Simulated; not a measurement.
# What PBE and CCSD(T) cost for C2H7BO2Si

C2H7BO2Si (SMILES BC(O)=C(O)[SiH3]) has 13 atoms, and is taken here as neutral and with spin multiplicity 1. A run at the CCSD(T)/def2-TZVPP level (295 basis functions) finished in 16 min, on 4 threads of an Arm Neoverse V1.

Neighbour distances include: Si–C 1.88 Å, C–O 1.36 Å, C–C 1.36 Å, B–C 1.51 Å. Single points, run with an electronic-structure code. Each one ran with 4 threads of an Arm Neoverse V1.

| Method | Basis | Energy (hartree) | Correlation energy (hartree) | HOMO–LUMO gap (eV) | Dipole (D) | Wall time | Notes |
| --- | --- | --- | --- | --- | --- | --- | --- |
| PBE-D4 | def2-TZVPP (295 functions) | −544.83661 | – | 2.75 | 3.21 | 3.6 s | also forces |
| r²SCAN-D4 | def2-TZVPP (295 functions) | −545.12117 | – | 3.12 | 3.14 | 6.5 s | also forces |
| PBE0-D4 | def2-TZVPP (295 functions) | −544.87550 | – | 4.69 | – | 4.1 s |  |
| ωB97M-V | def2-TZVPP (295 functions) | −545.16280 | – | 8.74 | 3.03 | 16 s | also forces |
| ωB97X-V | def2-TZVPP (295 functions) | −545.15675 | – | 8.95 | – | 11 s |  |
| B2PLYP | def2-TZVPP (295 functions) | −544.96577 | – | – | – | 9.0 s | 10 frozen orbitals |
| MP2 | def2-QZVPP (565 functions) | −544.34271 | −1.09943 | – | – | 41 s | 10 frozen orbitals |
| CCSD(T) | def2-TZVPP (295 functions) | −544.33548 | −1.11325 | – | – | 16 min | 10 frozen orbitals |

With matching settings and hardware, r²SCAN-D4/def2-TZVPP took about 1.8 times as long as PBE-D4/def2-TZVPP, and ωB97M-V/def2-TZVPP about 4.4 times. No ratio to PBE-D4/def2-TZVPP is drawn for the other higher levels, since the runs differ in settings.

The CCSD(T)/def2-TZVPP run was launched with `dft run in.yaml --threads 4 --pin off --events-out ev --progress --plain --max-ram 10444MiB`.

Each time is the wall time of a single run on a host shared with other jobs, which makes it rough. The times of the program are those of a development build of December 2026. Unless noted, its times include a search for a lower state from other starts. Results belong to these settings; their convergence is not shown here.
